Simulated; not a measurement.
CH3BBrF at 11 levels of theory: results, times and hardware

CH3BBrF has 7 atoms, and is taken here as neutral and with spin multiplicity 1. A run at the CCSD(T)/def2-TZVPP level (183 basis functions) finished in 1.7 min, on 2 threads of an Arm Neoverse V1. Every run below took under five minutes.

Neighbour distances include: C–Br 2.05 Å, B–Br 2.28 Å, C–F 1.33 Å, B–C 1.55 Å. Single points, run with an electronic-structure code. Each one ran with 2 threads of an Arm Neoverse V1.

Method     Basis                       Energy (hartree)  Correlation energy (hartree)  HOMO–LUMO gap (eV)  Dipole (D)  Wall time  Notes
LDA        def2-TZVPP (183 functions)  −2733.94959       –                             4.85                –           1.4 s
revPBE-D4  def2-TZVPP (183 functions)  −2738.54257       –                             5.02                –           2.4 s
B97M-V     def2-TZVPP (183 functions)  −2738.30914       –                             5.68                –           11 s
r²SCAN-D4  def2-TZVPP (183 functions)  −2738.70306       –                             5.54                1.28        5.5 s      also forces
BHLYP-D4   def2-TZVPP (183 functions)  −2738.71921       –                             9.53                –           3.3 s
HSE06-D4   def2-TZVPP (183 functions)  −2738.32158       –                             6.53                –           3.7 s
PBE0-D4    def2-TZVPP (183 functions)  −2738.32543       –                             7.32                –           3.5 s
B2PLYP     def2-TZVPP (183 functions)  −2738.29847       –                             –                   –           6.5 s      12 frozen orbitals
MP2        def2-QZVPP (350 functions)  −2737.40361       −1.16004                      –                   –           22 s       12 frozen orbitals
RPA@PBE    def2-TZVPP (183 functions)  −2737.39305       −1.25873                      –                   –           5.5 s      12 frozen orbitals
CCSD(T)    def2-TZVPP (183 functions)  −2737.04151       −0.85454                      –                   –           1.7 min    12 frozen orbitals

At the same numerical settings on the same kind of machine, B2PLYP/def2-TZVPP took about 4.8 times as long as LDA/def2-TZVPP, RPA@PBE/def2-TZVPP about 4.1 times and CCSD(T)/def2-TZVPP about 75 times. No ratio to LDA/def2-TZVPP is drawn for r²SCAN-D4/def2-TZVPP or MP2/def2-QZVPP, since the runs differ in settings.

The CCSD(T)/def2-TZVPP run was launched with:
    dft run in.yaml --threads 2 --pin off --events-out ev --progress --plain --max-ram 4352MiB

Times are wall-clock times, each measured once on a shared host, where other jobs can slow it. The times of the program are those of a development build of December 2026. Unless noted, its times include a search for a lower state from other starts. Results belong to these settings; their convergence is not shown here.
